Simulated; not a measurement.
# How long does r²SCAN take for SiHTeO2F?

SiHTeO2F (SMILES O=[SiH]O[Te]F) has 6 atoms, and is taken here as neutral and with spin multiplicity 1. A run at the r²SCAN-D4/def2-SVP level (91 basis functions) finished in 2.6 s, on 1 thread of an Arm Neoverse V2. Every run below took under ten seconds.

Neighbour distances: Te–F 1.98 Å, Te–O 1.94 Å, Si–O 1.50 to 1.62 Å, Si–H 1.44 Å. Single points, run with an electronic-structure code. Each run used 1 thread of an Arm Neoverse V2.

| Method | Basis | Energy (hartree) | Wall time | Notes |
| --- | --- | --- | --- | --- |
| r²SCAN-D4 | def2-SVP (91 functions) | −808.08343 | 2.6 s | no search from other starts; core potential |
| HF | STO-3G (52 functions) | −7078.91831 | 0.64 s |  |

No cost ratio is given, since the runs differ in settings.

The r²SCAN-D4/def2-SVP run was launched with `dft run input.yaml --threads 1 --pin off --max-ram 2610MiB --events-out events.jsonl --progress --plain --runs-dir runs`.

Times are wall-clock times, each measured once on a shared host, where other jobs can slow it. The program was a development build of December 2026, and later builds may differ in speed. Unless noted, its times include a search for a lower state from other starts. Results belong to these settings; their convergence is not shown here.
